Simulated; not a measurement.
# CoAl31As32 at 2 levels of theory: results, times and hardware

The system is a supercell of composition CoAl31As32 with a charge of −1 per cell. A run at the HSE06 level (64 atoms, 1×1×1 shifted k mesh) took 92 s, on one NVIDIA GB300 GPU and 8 threads of an Arm Neoverse V2.

Cell: 64 atoms, edges of 11.348 Å, angles of 90°, 22.83 Å³ per atom. Single point with forces, populations and analysis of states, computed with an electronic-structure code. Settings: plane waves to 420 eV with PAW; a 1×1×1 shifted k mesh; spin-polarised; symmetry off. HSE06 took 92 s on one NVIDIA GB300 GPU and 8 threads of an Arm Neoverse V2. Result: largest force 0.896 eV/Å.

At one k point in this cell, the results of HSE06 may be off. The forces show that the atoms are well away from equilibrium.

Starting cell: 64 atoms, edges of 11.348 Å, angles of 90°, 22.83 Å³ per atom. Its atoms' positions may differ from those above. Relaxation of the atoms, run with an electronic-structure code. Further output: populations. Settings: plane waves to 420 eV with PAW; a 1×1×1 shifted k mesh; spin-polarised; symmetry off. PBEsol took 12 s on one NVIDIA GB300 GPU and 8 threads of an Arm Neoverse V2. Result: gap 0.79 eV, net moment 3.00 μB.

The HSE06 run was launched with `dft run in.yaml --threads 8 --pin off --max-ram 118750MiB --runs-dir r --events-out ev --progress --plain --backend cuda --devices 0,`.

Each time is the wall time of a single run on a host shared with other jobs, which makes it rough. Other jobs may have used the GPU too. The times of the program are those of a development build of December 2026. With spin, its times can include a search for a lower state. Gaps lie between the cell's highest filled and lowest empty level on the k mesh. The results hold for the settings shown, and need not be converged.
